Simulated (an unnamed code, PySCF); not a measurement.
C2HO: results and run times by method

C2HO has 4 atoms, and is taken here with a charge of +1 and with spin multiplicity 3, which need not be its ground state.

Neighbour distances: C–O 1.14 Å, C–C 1.32 Å, C–H 1.09 Å. Single points, run with PySCF 2.14.0 (with in-house routines). Settings: def2-TZVP (99 functions); unrestricted; density fitting. Hardware for each run: 1 thread of an Arm Neoverse N1.

Method        Energy (hartree)  Wall time
LDA           −150.37290        3.7 s
BP86-D3(BJ)   −151.62660        4.3 s
M06-L         −151.61785        9.7 s
HF            −150.83542        1.1 s
B3LYP-D3(BJ)  −151.62730        3.6 s
PBE0-D3(BJ)   −151.45178        3.4 s

On like hardware and at like settings, PBE0-D3(BJ) took about as long as LDA. No ratio to LDA is drawn for M06-L, since the runs differ in settings.

Another geometry was used too. Neighbour distances: C–O 1.14 Å, C–C 1.32 Å, C–H 1.08 Å. Single points, run with the unnamed code. Settings: unrestricted. Each run used 1 thread of an Arm Neoverse V1.

Method   Basis                       Energy (hartree)  Correlation energy (hartree)  Notes
PBE0     def2-TZVPD (123 functions)  −151.45075        –                             also forces
CCSD(T)  def2-TZVPP (107 functions)  −151.32380        −0.48735                      3 frozen orbitals

The CCSD(T)/def2-TZVPP run was launched with:
    dft run input.yaml --threads 1 --pin off --max-ram 2610MiB --events-out events.jsonl --progress --plain --runs-dir runs

Times are wall-clock times, each measured once on a host shared with other jobs, which makes it rough. The results hold for the settings shown, and need not be converged.
